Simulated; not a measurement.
# GeSi2H5: results and run times by method

GeSi2H5 (SMILES [SiH2]=[Si+][GeH3]) has 8 atoms, and is taken here with a charge of +1 and with spin multiplicity 1. A run at the r²SCAN-D4/def2-SVP level (93 basis functions) took 1.4 s, on 2 threads of an Intel Xeon Platinum 8259CL (Cascade Lake). Every run below took under ten seconds.

Neighbour distances: Ge–Si 2.44 Å, Si–Si 2.31 Å, Ge–H 1.49 to 1.50 Å, Si–H 1.47 to 1.48 Å. Single points, run with an electronic-structure code. Each one ran with 2 threads of an Intel Xeon Platinum 8259CL (Cascade Lake).
- r²SCAN-D4 (def2-SVP, 93 functions; no search from other starts): 1.4 s; energy −2658.10217 hartree, HOMO–LUMO gap 1.67 eV
- HF (STO-3G, 41 functions): 0.28 s; energy −2625.64082 hartree

No ratio is drawn from the two times, since the runs differ in settings.

The r²SCAN-D4/def2-SVP run was launched with `dft run input.yaml --threads 2 --pin off --max-ram 4350MiB --events-out events.jsonl --progress --plain --runs-dir runs`.

Times are wall-clock times, each measured once on a host shared with other jobs, which makes it rough. The times of the program are those of a development build of December 2026. Unless noted, its times include a search for a lower state from other starts. The results hold for the settings shown, and need not be converged.
